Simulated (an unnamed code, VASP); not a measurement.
# ReCo at 2 levels of theory: results, times and hardware

The system is a crystal of composition ReCo. A relaxation of cell and atoms at the r²SCAN level (2 atoms, 6×6×6 k mesh) took 26 s in the unnamed code, on 1 thread of a virtual AMD Turin (Zen 5).

Starting cell: 2 atoms, space group Pm-3m, edges of 2.994 Å, angles of 90°, 13.43 Å³ per atom. Relaxation of cell and atoms, run with the unnamed code. Further output: populations. Settings: plane waves to 500 eV with PAW; a 6×6×6 k mesh; spin-polarised. r²SCAN took 26 s on 1 thread of a virtual AMD Turin (Zen 5). Result: relaxed volume 12.88 Å³/atom, no gap, net moment 2.36 μB.

Starting cell: 2 atoms, space group Pm-3m, edges of 2.924 Å, angles of 90°, 12.50 Å³ per atom. Relaxation of cell and atoms, run with VASP 6.6.1. Further output: populations. Settings: plane waves to 600 eV with PAW (Co, Re); a 14×14×14 k mesh; spin-polarised; PBEsol. Result: relaxed volume 12.48 Å³/atom, no gap, net moment 1.68 μB.

The r²SCAN run was launched with `dft run input.yaml --threads 1 --pin off --max-ram 2560MiB --backend cpu --events-out ev --progress --plain --runs-dir out`.

Times are wall-clock times, each measured once on a shared host, where other jobs can slow it. The unnamed code was a development build of December 2026, and later builds may differ in speed. With spin, its times can include a search for a lower state. Some runs may not have reached the lowest state. The results hold for the settings shown, and need not be converged.
